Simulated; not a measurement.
# C2H5AlO2S: results and run times by method

C2H5AlO2S has 11 atoms, and is taken here with a charge of +1 and with spin multiplicity 2. A run at the B3LYP/6-31G level (72 basis functions) took 4.9 s, on 4 threads of an Arm Neoverse V1.

Neighbour distances include: Al–S 2.80 Å, C–S 1.82 to 1.85 Å, Al–O 1.68 to 1.71 Å, Al–C 1.94 Å. Single points with forces, computed with an electronic-structure code. Settings: unrestricted. Each run used 4 threads of an Arm Neoverse V1.

| Method | Basis | Energy (hartree) | Wall time |
| --- | --- | --- | --- |
| SVWN5 | pcseg-2 (258 functions) | −866.01593 | 22 s |
| B3LYP | 6-31G (72 functions) | −869.93328 | 4.9 s |

No ratio is drawn from the two times, since the runs differ in settings.

The B3LYP/6-31G run was launched with `dft run in.yaml --threads 4 --pin off --events-out ev --progress --plain --max-ram 10444MiB`.

Times are wall-clock times, each measured once on a shared host, where other jobs can slow it. The times of the program are those of a development build of December 2026. Unless noted, its times include a search for a lower state from other starts. Results belong to these settings; their convergence is not shown here.
